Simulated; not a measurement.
# C3H5BO at 11 levels of theory: results, times and hardware

C3H5BO (SMILES O=C1CBC1) has 10 atoms, and is taken here as neutral and with spin multiplicity 1. A run at the CCSD(T)/def2-TZVPP level (225 basis functions) needed 1.9 min, on 2 threads of an Arm Neoverse V2. Every run below took under five minutes.

Neighbour distances include: C–O 1.20 Å, C–C 1.53 Å, B–C 1.58 Å, C–H 1.09 to 1.10 Å. Single points, run with an electronic-structure code. Each run used 2 threads of an Arm Neoverse V2.

| Method | Basis | Energy (hartree) | Correlation energy (hartree) | HOMO–LUMO gap (eV) | Dipole (D) | Wall time | Notes |
| --- | --- | --- | --- | --- | --- | --- | --- |
| LDA | def2-TZVPP (225 functions) | −215.52606 | – | 2.75 | – | 1.4 s |  |
| BLYP-D4 | def2-TZVPP (225 functions) | −217.37282 | – | 2.87 | – | 2.8 s |  |
| B97M-V | def2-TZVPP (225 functions) | −217.43341 | – | 3.58 | – | 10 s |  |
| r²SCAN-D4 | def2-TZVPP (225 functions) | −217.31379 | – | 3.46 | 2.97 | 5.0 s | also forces |
| HSE06-D4 | def2-TZVPP (225 functions) | −217.17280 | – | 4.56 | – | 3.1 s |  |
| PBE0-D4 | def2-TZVPP (225 functions) | −217.18537 | – | 5.35 | – | 2.9 s |  |
| r²SCANh-D4 | def2-TZVPP (225 functions) | −217.30337 | – | 4.38 | – | 4.9 s |  |
| B2PLYP | def2-TZVPP (225 functions) | −217.25464 | – | – | – | 6.0 s | 5 frozen orbitals |
| MP2 | def2-QZVPP (435 functions) | −216.97481 | −0.86365 | – | – | 24 s | 5 frozen orbitals |
| RPA@PBE | def2-TZVPP (225 functions) | −217.36186 | −1.31202 | – | – | 7.0 s | 5 frozen orbitals |
| CCSD(T) | def2-TZVPP (225 functions) | −216.97700 | −0.87554 | – | – | 1.9 min | 5 frozen orbitals |

At the same numerical settings on the same kind of machine, B2PLYP/def2-TZVPP took about 4.5 times as long as LDA/def2-TZVPP, RPA@PBE/def2-TZVPP about 5.2 times and CCSD(T)/def2-TZVPP about 84 times. No ratio to LDA/def2-TZVPP is drawn for r²SCAN-D4/def2-TZVPP or MP2/def2-QZVPP, since the runs differ in settings.

The CCSD(T)/def2-TZVPP run was launched with `dft run in.yaml --threads 2 --pin off --events-out ev --progress --plain --max-ram 4352MiB`.

Times are wall-clock times, each measured once on a shared host, where other jobs can slow it. The program was a development build of December 2026, and later builds may differ in speed. Unless noted, its times include a search for a lower state from other starts. The results hold for the settings shown, and need not be converged.
